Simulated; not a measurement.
# Timings for C5H10OSi: HF and r²SCAN

C5H10OSi (SMILES C=C([SiH3])C(=C)OC) has 17 atoms, and is taken here as neutral and with spin multiplicity 1. A run at the r²SCAN-D4/def2-SVP level (152 basis functions) needed 5.7 s, on 2 threads of an Intel Xeon at 2.5 GHz (Skylake/Cascade Lake). Every run below took under ten seconds.

Neighbour distances include: Si–C 1.89 Å, C–O 1.37 to 1.40 Å, C–C 1.33 to 1.46 Å, Si–H 1.46 to 1.47 Å. Single points, run with an electronic-structure code. Each one ran with 2 threads of an Intel Xeon at 2.5 GHz (Skylake/Cascade Lake).

| Method | Basis | Energy (hartree) | HOMO–LUMO gap (eV) | Wall time | Notes |
| --- | --- | --- | --- | --- | --- |
| r²SCAN-D4 | def2-SVP (152 functions) | −560.72503 | 3.91 | 5.7 s | no search from other starts |
| HF | STO-3G (49 functions) | −552.22077 | – | 1.0 s |  |

No cost ratio is given, since the runs differ in settings.

The r²SCAN-D4/def2-SVP run was launched with `dft run input.yaml --threads 2 --pin off --max-ram 5220MiB --events-out events.jsonl --progress --plain --runs-dir runs`.

Each time is the wall time of a single run on a shared host, where other jobs can slow it. The program was a development build of December 2026, and later builds may differ in speed. Unless noted, its times include a search for a lower state from other starts. Results belong to these settings; their convergence is not shown here.
